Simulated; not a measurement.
# C2H8AlBO: results and run times by method

C2H8AlBO (SMILES [BH2][AlH][CH2]OC) has 13 atoms, and is taken here as neutral and with spin multiplicity 1. A run at the CCSD(T)/def2-TZVPP level (278 basis functions) finished in 53 s, on 4 threads of an AMD EPYC 9R45 (Zen 5). Every run below took under a minute.

Neighbour distances include: Al–C 2.01 Å, Al–B 2.09 Å, C–O 1.37 to 1.43 Å, Al–H 1.59 Å. Single points, computed with an electronic-structure code. Each one ran with 4 threads of an AMD EPYC 9R45 (Zen 5).

| Method | Basis | Energy (hartree) | Correlation energy (hartree) | HOMO–LUMO gap (eV) | Dipole (D) | Wall time | Notes |
| --- | --- | --- | --- | --- | --- | --- | --- |
| BLYP-D4 | def2-TZVPP (278 functions) | −423.46614 | – | 3.08 | – | 0.95 s |  |
| revPBE-D4 | def2-TZVPP (278 functions) | −423.43814 | – | 3.06 | – | 0.90 s |  |
| B97M-V | def2-TZVPP (278 functions) | −423.45152 | – | 3.50 | – | 3.5 s |  |
| r²SCAN-D4 | def2-TZVPP (278 functions) | −423.38558 | – | 3.49 | 1.12 | 1.9 s | also forces |
| CAM-B3LYP-D4 | def2-TZVPP (278 functions) | −423.43906 | – | 7.51 | – | 1.6 s |  |
| HSE06-D4 | def2-TZVPP (278 functions) | −423.17462 | – | 4.31 | – | 1.5 s |  |
| PBE0-D4 | def2-TZVPP (278 functions) | −423.19175 | – | 5.08 | – | 1.2 s |  |
| PBE-QIDH | def2-TZVPP (278 functions) | −423.06569 | – | – | – | 2.5 s | 9 frozen orbitals |
| MP2 | def2-QZVPP (538 functions) | −422.68347 | −0.82651 | – | – | 9.5 s | 9 frozen orbitals |
| RPA@PBE | def2-TZVPP (278 functions) | −423.11495 | −1.34113 | – | – | 2.2 s | 9 frozen orbitals |
| CCSD(T) | def2-TZVPP (278 functions) | −422.70112 | −0.85979 | – | – | 53 s | 9 frozen orbitals |

On like hardware and at like settings, PBE-QIDH/def2-TZVPP took about 0.72 times as long as B97M-V/def2-TZVPP, RPA@PBE/def2-TZVPP about 0.64 times and CCSD(T)/def2-TZVPP about 15 times. A ratio under one can come from fewer iterations or a quieter host. No ratio to B97M-V/def2-TZVPP is drawn for MP2/def2-QZVPP, since the runs differ in settings.

The CCSD(T)/def2-TZVPP run was launched with `dft run in.yaml --threads 4 --pin off --events-out ev --progress --plain --max-ram 10444MiB`.

Each time is the wall time of a single run on a shared host, where other jobs can slow it. The program was a development build of December 2026, and later builds may differ in speed. Unless noted, its times include a search for a lower state from other starts. The results hold for the settings shown, and need not be converged.
